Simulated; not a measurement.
# What PBE and G₀W₀@PBE cost for SrBr2

The system is a crystal of composition SrBr2. A run at the G₀W₀@PBE level (3 atoms, 6×6×4 k mesh) finished in 2.9 min, on one NVIDIA H100 GPU and 2 threads of an AMD EPYC 7R13 (Zen 3). Every run below took under five minutes.

Cell: 3 atoms, space group P-3m1, edges of 4.542, 4.542 and 6.137 Å, angles of 90°, 90° and 120°, 36.55 Å³ per atom. Single points, run with an electronic-structure code. Settings: a 6×6×4 k mesh; no spin polarisation.

| Method | Basis | Gap (eV) | Pressure (GPa) | Largest force (eV/Å) | Wall time | Hardware | Notes |
| --- | --- | --- | --- | --- | --- | --- | --- |
| LDA | PAW, 420 eV | 3.95 | −1.7 | 0.208 | 1.8 s | 2 threads, Arm Neoverse V1 | also forces, stress and bands on a path |
| PBE | PAW, 420 eV | 4.36 | 1.1 | 0.008 | 1.9 s | 2 threads, Arm Neoverse V1 | also forces, stress and bands on a path |
| r²SCAN | PAW, 500 eV | 5.01 | 0.6 | 0.008 | 4.8 s | 2 threads, Arm Neoverse V1 | also forces, stress and bands on a path |
| HF | PAW, 420 eV | 11.96 | 3.6 | 0.184 | 2.0 min | 2 threads, Arm Neoverse V1 | also forces, stress and bands on a path |
| HSE06 | PAW, 420 eV | 5.51 | 0.8 | 0.056 | 95 s | 2 threads, Arm Neoverse V1 | also forces, stress, bands on a path and fields on a grid |
| PBE0 | PAW, 420 eV | 6.21 | 0.7 | 0.059 | 96 s | 2 threads, Arm Neoverse V1 | also forces, stress and bands on a path |
| G₀W₀@HSE06 | PAW, 420 eV | 7.11 | – | – | 2.6 min | 1 × NVIDIA H100 + 2 threads, AMD EPYC 7R13 (Zen 3) | 601 empty bands; screening to 180 eV; contour deformation |
| G₀W₀@PBE | PAW, 420 eV | 6.62 | – | – | 2.9 min | 1 × NVIDIA H100 + 2 threads, AMD EPYC 7R13 (Zen 3) | 1166 empty bands; screening to 260 eV; contour deformation |
| G₀W₀@PBE0 | PAW, 420 eV | 7.32 | – | – | 2.1 min | 1 × NVIDIA H100 + 2 threads, AMD EPYC 7R13 (Zen 3) | 601 empty bands; screening to 180 eV; contour deformation |

On like hardware and at like settings, PBE0 took about 51 times as long as PBE. No ratio to PBE is drawn for the other higher levels, since the runs differ in hardware or settings. From PBE to HSE06 the gap goes from 4.36 to 5.51 eV. The 7.11 eV of G₀W₀@HSE06 is a quasiparticle gap; its starting point has 5.51 eV.

Starting cell: 3 atoms, space group P-3m1, edges of 4.542, 4.542 and 6.115 Å, angles of 90°, 90° and 120°, 36.42 Å³ per atom. Relaxations of cell and atoms, run with an electronic-structure code. Settings: a 6×6×4 k mesh; no spin polarisation. Hardware for each run: 2 threads of an Arm Neoverse V1.

| Method | Basis | Relaxed volume (Å³/atom) | Gap (eV) | Wall time |
| --- | --- | --- | --- | --- |
| PBE-D4 | PAW, 420 eV | 36.75 | 4.35 | 6.2 s |
| r²SCAN+rVV10 | PAW, 500 eV | 36.55 | 4.90 | 35 s |

No ratio is drawn from the two times, since the runs differ in settings.

The r²SCAN+rVV10 run was launched with `dft run input.yaml --threads 2 --pin off --max-ram 2211MiB --backend cpu --events-out ev --progress --plain --runs-dir out`.

Times are wall-clock times, each measured once on a host shared with other jobs, which makes it rough. Other jobs may have used the GPU too. The program was a development build of December 2026, and later builds may differ in speed. Gaps are read on the k mesh, which can miss the band edges. The results hold for the settings shown, and need not be converged.
